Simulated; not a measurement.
Eu7 at 2 levels of theory: results, times and hardware

The system is a slab of composition Eu7. A run at the r²SCAN level (7 atoms, 13×13×1 k mesh) took 20 min, on 4 threads of an Arm Neoverse V1.

Starting cell: 7 atoms, edges of 4.383, 3.796 and 38.596 Å, angles of 90°, 90° and 54.7°. Relaxation of the atoms, computed with an electronic-structure code. Further output: populations. Settings: plane waves to 420 eV with PAW (an earlier set); a 13×13×1 k mesh; spin-polarised. PBE took 14 min on 4 threads of an Arm Neoverse V1. Result: no gap, net moment 50.99 μB.

Another structure of this composition: 7 atoms, edges of 4.452, 3.855 and 38.887 Å, angles of 90°, 90° and 54.7°. Single point with forces and populations, run with an electronic-structure code. Settings: plane waves to 500 eV with PAW (an earlier set); a 13×13×1 k mesh; spin-polarised. r²SCAN took 20 min on 4 threads of an Arm Neoverse V1. Result: no gap, largest force 0.078 eV/Å, net moment 54.91 μB.

The r²SCAN run was launched with:
    dft run input.yaml --threads 4 --pin off --max-ram 10240MiB --backend cpu --events-out ev --progress --plain --runs-dir out

Each time is the wall time of a single run on a shared host, where other jobs can slow it. The program was a development build of December 2026, and later builds may differ in speed. With spin, its times can include a search for a lower state. Some runs may not have reached the lowest state. The results hold for the settings shown, and need not be converged.
